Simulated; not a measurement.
# What PBE and HSE06 cost for CaZr7O15

The system is a supercell of composition CaZr7O15. A run at the HSE06 level (23 atoms, 1×1×1 shifted k mesh) finished in 14 s, on 8 threads of an Arm Neoverse V1, building on an earlier run. Every run below took under a minute.

Cell: 23 atoms, edges of 7.358 Å, angles of 121°, 121° and 88.2°, 12.05 Å³ per atom. Single points with forces, run with an electronic-structure code. Settings: a 1×1×1 shifted k mesh; no spin polarisation. Each one ran with 8 threads of an Arm Neoverse V1.
- PBE (plane waves to 550 eV with PAW (an earlier set)): 2.9 s; gap 3.81 eV, largest force 0.009 eV/Å
- r²SCAN (plane waves to 500 eV with PAW (an earlier set)): 3.9 s; gap 4.23 eV, largest force 0.099 eV/Å
- HSE06 (plane waves to 420 eV with PAW (an earlier set); started from an earlier run; also populations and analysis of states): 14 s; gap 5.35 eV, largest force 0.260 eV/Å

No ratio to PBE is drawn for r²SCAN or HSE06, since the runs differ in settings.

The HSE06 run was launched with `dft run input.yaml --threads 8 --pin off --max-ram 18841MiB --backend cpu --events-out ev --progress --plain --runs-dir out`.

Times are wall-clock times, each measured once on a host shared with other jobs, which makes it rough. The program was a development build of December 2026, and later builds may differ in speed. Gaps lie between the cell's highest filled and lowest empty level on the k mesh. The 1×1×1 mesh is coarse, and a denser one would cost more. Results belong to these settings; their convergence is not shown here.
